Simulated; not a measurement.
# Timings for CH7AlSn: HF and r²SCAN

CH7AlSn has 10 atoms, and is taken here as neutral and with spin multiplicity 1. A run at the r²SCAN-D4/def2-SVP level (93 basis functions) finished in 1.4 s, on 2 threads of an Intel Xeon at 2.7 GHz.

Neighbour distances include: Al–Sn 2.87 Å, Al–C 2.05 Å, Sn–H 2.12 Å, Al–H 1.55 to 1.73 Å. Single points, run with an electronic-structure code. Each run used 2 threads of an Intel Xeon at 2.7 GHz.

| Method | Basis | Energy (hartree) | Wall time | Notes |
| --- | --- | --- | --- | --- |
| r²SCAN-D4 | def2-SVP (93 functions) | −498.85208 | 1.4 s | no search from other starts; core potential |
| HF | STO-3G (48 functions) | −6243.52880 | 0.53 s |  |

No ratio is drawn from the two times, since the runs differ in settings.

The r²SCAN-D4/def2-SVP run was launched with `dft run input.yaml --threads 2 --pin off --max-ram 4350MiB --events-out events.jsonl --progress --plain --runs-dir runs`.

Each time is the wall time of a single run on a host shared with other jobs, which makes it rough. The program was a development build of December 2026, and later builds may differ in speed. Unless noted, its times include a search for a lower state from other starts. Results belong to these settings; their convergence is not shown here.
